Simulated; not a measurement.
The cost of calculations on Zr4CN3

The system is a crystal of composition Zr4CN3. A run at the r²SCAN level (8 atoms, 8×8×8 k mesh) took 91 s, on 1 thread of an Intel Xeon Platinum 8488C (Sapphire Rapids). Every run below took under five minutes.

Cell: 8 atoms, space group Pm-3m, edges of 4.623 Å, angles of 90°, 12.35 Å³ per atom. Single points with forces and stress, computed with an electronic-structure code. Settings: no spin polarisation. Each one ran with 1 thread of an Intel Xeon Platinum 8488C (Sapphire Rapids).

Method  Basis        k mesh  Gap (eV)  Pressure (GPa)  Wall time  Notes
PBE     PAW, 420 eV  6×6×6   none      0.2             3.1 s
r²SCAN  PAW, 500 eV  8×8×8   none      −1.0            91 s       also bands on a path, DOS, Bader charges, populations and fields on a grid

No cost ratio is given, since the runs differ in settings.

The r²SCAN run was launched with:
    dft run input.yaml --threads 1 --pin off --max-ram 2048MiB --backend cpu --events-out ev --progress --plain --runs-dir out

Each time is the wall time of a single run on a shared host, where other jobs can slow it. The program was a development build of December 2026, and later builds may differ in speed. Results belong to these settings; their convergence is not shown here.
